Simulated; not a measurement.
# The cost of calculations on C4H9F4HfNO2

C4H9F4HfNO2 has 21 atoms, and is taken here with a charge of −1 and with spin multiplicity 2. A run at the B3LYP-D3(BJ)/x2c-TZVPPall level (564 basis functions) needed 15 s, on one NVIDIA H100 GPU and 4 threads of an AMD EPYC 7R13 (Zen 3). Every run below took under a minute.

Neighbour distances include: Hf–F 1.93 Å, Hf–O 1.92 to 1.95 Å, Hf–N 2.02 Å, Hf–C 3.01 to 3.11 Å. Single point with forces, computed with an electronic-structure code. Settings: x2c-TZVPPall (564 functions); unrestricted. CAM-B3LYP took 18 s on one NVIDIA H100 GPU and 4 threads of an AMD EPYC 7R13 (Zen 3). Result: energy −15844.53353 hartree.

Another geometry was used too. Neighbour distances include: Hf–F 1.98 Å, Hf–O 1.77 to 2.02 Å, Hf–N 1.94 Å, Hf–C 2.98 to 2.99 Å. The geometry need not be a minimum. Single point with forces, computed with an electronic-structure code. Settings: x2c-TZVPPall (564 functions); unrestricted. B3LYP-D3(BJ) took 15 s on one NVIDIA H100 GPU and 4 threads of an AMD EPYC 7R13 (Zen 3). Result: energy −15844.13519 hartree.

The B3LYP-D3(BJ) run was launched with `dft run in.yaml --threads 4 --pin off --events-out ev --progress --plain --max-ram 46080MiB --backend cuda --devices 0, --max-vram 37GiB`.

Times are wall-clock times, each measured once on a host shared with other jobs, which makes it rough. Other jobs may have used the GPU too. The program was a development build of December 2026, and later builds may differ in speed. Unless noted, its times include a search for a lower state from other starts. Results belong to these settings; their convergence is not shown here.
